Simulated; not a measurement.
How long does CCSD(T) take for CH3BFNS?

CH3BFNS (SMILES BN=C(F)S) has 8 atoms, and is taken here as neutral and with spin multiplicity 1. A run at the CCSD(T)/def2-TZVPP level (208 basis functions) took 86 s, on 2 threads of an Arm Neoverse V2. Every run below took under five minutes.

Neighbour distances include: C–S 1.75 Å, C–F 1.34 Å, C–N 1.22 Å, B–N 1.37 Å. Single points, computed with an electronic-structure code. Each run used 2 threads of an Arm Neoverse V2.

Method     Basis                       Energy (hartree)  Correlation energy (hartree)  HOMO–LUMO gap (eV)  Dipole (D)  Wall time  Notes
LDA        def2-TZVPP (208 functions)  −614.56820        –                             4.70                –           1.2 s
revPBE-D4  def2-TZVPP (208 functions)  −617.53389        –                             4.91                –           2.0 s
B97M-V     def2-TZVPP (208 functions)  −617.51678        –                             5.47                –           10 s
r²SCAN-D4  def2-TZVPP (208 functions)  −617.51639        –                             5.46                1.90        4.8 s      also forces
HSE06-D4   def2-TZVPP (208 functions)  −617.25795        –                             6.25                –           3.1 s
PBE0-D4    def2-TZVPP (208 functions)  −617.27606        –                             7.02                –           2.8 s
ωB97X-V    def2-TZVPP (208 functions)  −617.51969        –                             11.47               –           7.5 s
PBE-QIDH   def2-TZVPP (208 functions)  −617.14885        –                             –                   –           5.5 s      9 frozen orbitals
MP2        def2-QZVPP (388 functions)  −616.78542        −0.94558                      –                   –           16 s       9 frozen orbitals
RPA@PBE    def2-TZVPP (208 functions)  −617.15923        −1.40378                      –                   –           4.6 s      9 frozen orbitals
CCSD(T)    def2-TZVPP (208 functions)  −616.76472        −0.94578                      –                   –           86 s       9 frozen orbitals

On like hardware and at like settings, PBE-QIDH/def2-TZVPP took about 4.4 times as long as LDA/def2-TZVPP, RPA@PBE/def2-TZVPP about 3.7 times and CCSD(T)/def2-TZVPP about 69 times. No ratio to LDA/def2-TZVPP is drawn for r²SCAN-D4/def2-TZVPP or MP2/def2-QZVPP, since the runs differ in settings.

The CCSD(T)/def2-TZVPP run was launched with:
    dft run in.yaml --threads 2 --pin off --events-out ev --progress --plain --max-ram 4352MiB

Times are wall-clock times, each measured once on a shared host, where other jobs can slow it. The times of the program are those of a development build of December 2026. Unless noted, its times include a search for a lower state from other starts. Results belong to these settings; their convergence is not shown here.
